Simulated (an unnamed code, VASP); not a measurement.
# Sc2SnS4: PBEsol and r²SCAN

The system is a crystal of composition Sc2SnS4. A relaxation of cell and atoms at the r²SCAN+rVV10 level (7 atoms, 6×6×6 k mesh) took 81 s in the unnamed code, on 4 threads of an Arm Neoverse V2.

Starting cell: 7 atoms, space group I-4, edges of 5.993 Å, angles of 113°, 113° and 102.7°, 23.43 Å³ per atom. Relaxation of cell and atoms, computed with the unnamed code. Further output: fields on a grid. Settings: plane waves to 500 eV with PAW; a 6×6×6 k mesh; no spin polarisation. r²SCAN+rVV10 took 81 s on 4 threads of an Arm Neoverse V2. Result: relaxed volume 24.44 Å³/atom, gap 1.68 eV.

The cell is the same as at the start above. Single point with forces and stress, computed with VASP 6.6.1. Settings: plane waves to 500 eV with PAW (S, Sc_sv, Sn_d); a 6×6×6 k mesh; no spin polarisation. PBEsol result: gap 1.28 eV, pressure 0.1 GPa, largest force 0.031 eV/Å.

The r²SCAN+rVV10 run was launched with `dft run input.yaml --threads 4 --pin off --max-ram 4608MiB --backend cpu --events-out ev --progress --plain --runs-dir out`.

Each time is the wall time of a single run on a host shared with other jobs, which makes it rough. The unnamed code was a development build of December 2026, and later builds may differ in speed. Gaps are read on the k mesh, which can miss the band edges. The results hold for the settings shown, and need not be converged.
